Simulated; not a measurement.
# How long does r²SCAN take for Ni8CuSi8?

The system is a supercell of composition Ni8CuSi8. A run at the r²SCAN level (17 atoms, 4×4×4 k mesh) needed 71 s, on one NVIDIA H100 GPU and 2 threads of an AMD EPYC 7R13 (Zen 3).

Cell: 17 atoms, edges of 6.549, 7.599 and 6.160 Å, angles of 55.7°, 73.4° and 51°, 11.50 Å³ per atom. Single points with forces, computed with an electronic-structure code. Settings: a 4×4×4 k mesh; no spin polarisation. Each one ran with one NVIDIA H100 GPU and 2 threads of an AMD EPYC 7R13 (Zen 3).
- LDA (plane waves to 420 eV with PAW (an earlier set)): 35 s; no gap, largest force 0.262 eV/Å
- PBEsol (plane waves to 420 eV with PAW (an earlier set)): 48 s; no gap, largest force 0.143 eV/Å
- r²SCAN (plane waves to 500 eV with PAW (an earlier set)): 71 s; no gap, largest force 0.167 eV/Å

No ratio to LDA is drawn for r²SCAN, since the runs differ in settings.

Times are wall-clock times, each measured once on a host shared with other jobs, which makes it rough. Other jobs may have used the GPU too. The times of the program are those of a development build of December 2026. Results belong to these settings; their convergence is not shown here.
